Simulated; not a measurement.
# The cost of calculations on Si3NH6F

Si3NH6F (SMILES F[SiH2]N1[SiH2][SiH2]1) has 11 atoms, and is taken here as neutral and with spin multiplicity 1. A run at the CCSD(T)/def2-SVP level (112 basis functions) finished in 6.9 s, on 2 threads of an Intel Xeon Gold 6455B (Sapphire Rapids). Every run below took under ten seconds.

Neighbour distances: Si–Si 2.23 Å, Si–F 1.63 Å, Si–N 1.71 to 1.78 Å, Si–H 1.49 Å. Single points, run with an electronic-structure code. Each run used 2 threads of an Intel Xeon Gold 6455B (Sapphire Rapids).

| Method | Basis | Energy (hartree) | Correlation energy (hartree) | Wall time | Notes |
| --- | --- | --- | --- | --- | --- |
| MP2 | def2-TZVPP (272 functions) | −1025.19404 | −0.81522 | 6.0 s | 17 frozen orbitals |
| CCSD(T) | def2-SVP (112 functions) | −1024.57245 | −0.70906 | 6.9 s | 17 frozen orbitals |

No cost ratio is given, since the runs differ in settings.

The CCSD(T)/def2-SVP run was launched with `dft run input.yaml --threads 2 --pin off --max-ram 4350MiB --events-out events.jsonl --progress --plain --runs-dir runs`.

Times are wall-clock times, each measured once on a host shared with other jobs, which makes it rough. The times of the program are those of a development build of December 2026. Unless noted, its times include a search for a lower state from other starts. Results belong to these settings; their convergence is not shown here.
